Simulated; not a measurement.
The cost of calculations on C2OS2

C2OS2 (SMILES O=S=C=C=S) has 5 atoms, and is taken here as neutral and with spin multiplicity 3, which need not be its ground state. A run at the r²SCAN-D4/def2-SVP level (78 basis functions) needed 8.4 s, on 1 thread of an Intel Xeon at 2.5 GHz (Skylake/Cascade Lake). Every run below took under ten seconds.

Neighbour distances: S–O 1.47 Å, C–S 1.61 to 1.70 Å, C–C 1.23 Å. Single points, run with an electronic-structure code. Settings: unrestricted. Each one ran with 1 thread of an Intel Xeon at 2.5 GHz (Skylake/Cascade Lake).

Method     Basis                    Energy (hartree)  Wall time  Notes
r²SCAN-D4  def2-SVP (78 functions)  −947.17142        8.4 s      no search from other starts
HF         STO-3G (33 functions)    −934.84844        7.8 s

No cost ratio is given, since the runs differ in settings. ⟨S²⟩ of the unrestricted determinant reaches 2.27, against 2.00 for a pure spin state.

The r²SCAN-D4/def2-SVP run was launched with:
    dft run input.yaml --threads 1 --pin off --max-ram 2610MiB --events-out events.jsonl --progress --plain --runs-dir runs

Times are wall-clock times, each measured once on a host shared with other jobs, which makes it rough. The times of the program are those of a development build of December 2026. Unless noted, its times include a search for a lower state from other starts. The results hold for the settings shown, and need not be converged.
